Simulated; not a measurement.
# Timings for CH4FSi2: HF and r²SCAN

CH4FSi2 (SMILES C[Si+]=[SiH]F) has 8 atoms, and is taken here with a charge of +1 and with spin multiplicity 1. A run at the r²SCAN-D4/def2-SVP level (84 basis functions) finished in 1.5 s, on 2 threads of an Arm Neoverse V1.

Neighbour distances include: Si–Si 2.32 Å, Si–F 1.60 Å, Si–C 1.91 Å, Si–H 1.47 Å. Single points, computed with an electronic-structure code. Hardware for each run: 2 threads of an Arm Neoverse V1.
- r²SCAN-D4 (def2-SVP, 84 functions; no search from other starts): 1.5 s; energy −718.59963 hartree
- HF (STO-3G, 32 functions): 0.13 s; energy −708.75461 hartree

No cost ratio is given, since the runs differ in settings.

The r²SCAN-D4/def2-SVP run was launched with `dft run input.yaml --threads 2 --pin off --max-ram 4350MiB --events-out events.jsonl --progress --plain --runs-dir runs`.

Each time is the wall time of a single run on a shared host, where other jobs can slow it. The times of the program are those of a development build of December 2026. Unless noted, its times include a search for a lower state from other starts. The results hold for the settings shown, and need not be converged.
